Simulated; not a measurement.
How long does CCSD(T) take for AlH4OF3?

AlH4OF3 has 9 atoms, and is taken here as neutral and with spin multiplicity 1. A run at the CCSD(T)/def2-TZVPP level (222 basis functions) finished in 1.8 min, on 4 threads of an Arm Neoverse V2. Every run below took under five minutes.

Neighbour distances include: Al–F 1.66 to 2.08 Å, Al–O 1.95 Å, Al–H 1.69 to 1.90 Å, F–H 1.05 Å. The geometry comes from a search for a transition state. Single points, computed with an electronic-structure code. Hardware for each run: 4 threads of an Arm Neoverse V2.

Method     Basis                       Energy (hartree)  Correlation energy (hartree)  HOMO–LUMO gap (eV)  Wall time  Notes
BLYP-D4    def2-TZVPP (222 functions)  −619.92945        –                             –                   1.4 s
PBE-D4     def2-TZVPP (222 functions)  −619.45222        –                             –                   1.3 s
B97M-V     def2-TZVPP (222 functions)  −619.76193        –                             –                   5.5 s
r²SCAN-D4  def2-TZVPP (222 functions)  −619.77467        –                             –                   2.7 s
HF         STO-3G (33 functions)       −609.29768        –                             –                   0.10 s
B3LYP-D4   def2-TZVPP (222 functions)  −619.99123        –                             –                   1.6 s
PBE0-D4    def2-TZVPP (222 functions)  −619.47345        –                             8.64                1.6 s
ωB97M-V    def2-TZVPP (222 functions)  −619.83636        –                             –                   6.0 s
B2PLYP     def2-TZVPP (222 functions)  −619.63620        –                             –                   3.4 s      9 frozen orbitals
MP2        def2-QZVPP (418 functions)  −619.04003        −1.23738                      –                   13 s       9 frozen orbitals
RPA@PBE    def2-TZVPP (222 functions)  −619.42647        −1.71574                      –                   3.1 s      9 frozen orbitals
CCSD(T)    def2-TZVPP (222 functions)  −618.95298        −1.17681                      –                   1.8 min    9 frozen orbitals

At the same numerical settings on the same kind of machine, B2PLYP/def2-TZVPP took about 2.6 times as long as PBE-D4/def2-TZVPP, RPA@PBE/def2-TZVPP about 2.4 times and CCSD(T)/def2-TZVPP about 82 times. No ratio to PBE-D4/def2-TZVPP is drawn for MP2/def2-QZVPP, since the runs differ in settings.

The CCSD(T)/def2-TZVPP run was launched with:
    dft run in.yaml --threads 4 --pin off --events-out ev --progress --plain --max-ram 9574MiB

Each time is the wall time of a single run on a host shared with other jobs, which makes it rough. The times of the program are those of a development build of December 2026. Unless noted, its times include a search for a lower state from other starts. Results belong to these settings; their convergence is not shown here.
